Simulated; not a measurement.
C2H5BN: results and run times by method

C2H5BN (SMILES [BH3-]C1=NC1) has 9 atoms, and is taken here with a charge of −1 and with spin multiplicity 1. A run at the r²SCAN-D4/def2-SVPD level (120 basis functions) finished in 1.4 s, on 2 threads of an Intel Xeon Platinum 8259CL (Cascade Lake). Every run below took under ten seconds.

Neighbour distances include: C–N 1.27 to 1.47 Å, C–C 1.47 Å, B–C 1.58 Å, C–H 1.09 Å. Single points, computed with an electronic-structure code. Hardware for each run: 2 threads of an Intel Xeon Platinum 8259CL (Cascade Lake).

Method     Basis                      Energy (hartree)  Wall time  Notes
r²SCAN-D4  def2-SVPD (120 functions)  −158.58008        1.4 s      no search from other starts
HF         STO-3G (25 functions)      −155.65855        0.14 s

No ratio is drawn from the two times, since the runs differ in settings.

The r²SCAN-D4/def2-SVPD run was launched with:
    dft run input.yaml --threads 2 --pin off --max-ram 4350MiB --events-out events.jsonl --progress --plain --runs-dir runs

Each time is the wall time of a single run on a shared host, where other jobs can slow it. The times of the program are those of a development build of December 2026. Unless noted, its times include a search for a lower state from other starts. Results belong to these settings; their convergence is not shown here.
